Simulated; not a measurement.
# WAlH3O3F6 at 10 levels of theory: results, times and hardware

WAlH3O3F6 has 14 atoms, and is taken here as neutral and with spin multiplicity 1. A run at the CCSD(T)/def2-SVP level (176 basis functions) finished in 44 s, on 8 threads of an Intel Xeon 6975P-C (Granite Rapids). Every run below took under a minute.

Neighbour distances include: W–Al 3.09 Å, W–F 1.84 to 2.19 Å, W–O 1.90 Å, Al–F 1.85 Å. The geometry comes from a search for a transition state. Single points, computed with an electronic-structure code. Settings: core potential. Hardware for each run: 8 threads of an Intel Xeon 6975P-C (Granite Rapids).

| Method | Basis | Energy (hartree) | Dipole (D) | Wall time | Notes |
| --- | --- | --- | --- | --- | --- |
| LDA | def2-TZVPP | −1130.43952 | 1.64 | 2.0 s | also forces |
| PBE-D4 | def2-TZVPP | −1136.07879 | 1.56 | 2.7 s | also forces |
| B97M-V | def2-TZVPP | −1136.60811 | 1.62 | 8.0 s | also forces |
| r²SCAN-D4 | def2-TZVPP | −1136.63697 | 1.60 | 4.4 s | also forces |
| B3LYP-D4 | def2-TZVPP | −1137.00142 | 1.66 | 6.2 s | also forces |
| PBE0-D4 | def2-TZVPP | −1136.00645 | 1.65 | 6.0 s | also forces |
| ωB97M-V | def2-TZVPP | −1136.62866 | 1.59 | 11 s | also forces |
| PBE-QIDH | def2-TZVPP | −1135.69978 | – | 10 s |  |
| MP2 | def2-TZVPP | −1134.88189 | – | 6.6 s |  |
| CCSD(T) | def2-SVP (176 functions) | −1133.06444 | – | 44 s |  |

At the same numerical settings on the same kind of machine, r²SCAN-D4/def2-TZVPP took about 1.6 times as long as PBE-D4/def2-TZVPP, and ωB97M-V/def2-TZVPP about 4.2 times. No ratio to PBE-D4/def2-TZVPP is drawn for PBE-QIDH/def2-TZVPP, MP2/def2-TZVPP or CCSD(T)/def2-SVP, since the runs differ in settings.

The CCSD(T)/def2-SVP run was launched with `dft run input.yaml --threads 8 --pin off --max-ram 18432MiB --backend cpu --events-out ev --progress --plain --runs-dir out`.

Times are wall-clock times, each measured once on a shared host, where other jobs can slow it. The program was a development build of December 2026, and later builds may differ in speed. Unless noted, its times include a search for a lower state from other starts. The results hold for the settings shown, and need not be converged.
